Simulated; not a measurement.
# Timings for Sn2SiH2Cl: HF and r²SCAN

Sn2SiH2Cl (SMILES [SiH2]=[Sn]=[Sn-][Cl]) has 6 atoms, and is taken here with a charge of −1 and with spin multiplicity 1. A run at the r²SCAN-D4/def2-SVPD level (131 basis functions) took 1.9 s, on 2 threads of an Intel Xeon 6975P-C (Granite Rapids). Every run below took under ten seconds.

Neighbour distances: Sn–Sn 2.79 Å, Sn–Cl 2.50 Å, Sn–Si 2.39 Å, Si–H 1.48 Å. Single points, computed with an electronic-structure code. Hardware for each run: 2 threads of an Intel Xeon 6975P-C (Granite Rapids).

| Method | Basis | Energy (hartree) | HOMO–LUMO gap (eV) | Wall time | Notes |
| --- | --- | --- | --- | --- | --- |
| r²SCAN-D4 | def2-SVPD (131 functions) | −1179.49215 | 1.00 | 1.9 s | no search from other starts; core potential |
| HF | STO-3G (74 functions) | −12667.81595 | – | 1.3 s |  |

No ratio is drawn from the two times, since the runs differ in settings.

The r²SCAN-D4/def2-SVPD run was launched with `dft run input.yaml --threads 2 --pin off --max-ram 4350MiB --events-out events.jsonl --progress --plain --runs-dir runs`.

Each time is the wall time of a single run on a host shared with other jobs, which makes it rough. The program was a development build of December 2026, and later builds may differ in speed. Unless noted, its times include a search for a lower state from other starts. The results hold for the settings shown, and need not be converged.
